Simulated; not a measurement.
Timings for B6As: PBE and r²SCAN

The system is a crystal of composition B6As. A relaxation of cell and atoms at the r²SCAN level (7 atoms, 4×4×4 k mesh) needed 18 s, on 1 thread of an Intel Xeon Platinum 8375C (Ice Lake). Every run below took under a minute.

Starting cell: 7 atoms, space group Pm-3m, edges of 4.035 Å, angles of 90°, 9.38 Å³ per atom. Relaxations of cell and atoms, run with an electronic-structure code. Settings: a 4×4×4 k mesh; no spin polarisation.

Method  Basis        Relaxed volume (Å³/atom)  Gap (eV)  Wall time  Hardware
PBE     PAW, 420 eV  10.30                     none      3.5 s      1 thread, AMD EPYC 9R45 (Zen 5)
r²SCAN  PAW, 500 eV  10.30                     none      18 s       1 thread, Intel Xeon Platinum 8375C (Ice Lake)

No cost ratio is given, since the runs differ in hardware and settings.

The r²SCAN run was launched with:
    dft run input.yaml --threads 1 --pin off --max-ram 2560MiB --backend cpu --events-out ev --progress --plain --runs-dir out

Each time is the wall time of a single run on a host shared with other jobs, which makes it rough. The times of the program are those of a development build of December 2026. Results belong to these settings; their convergence is not shown here.
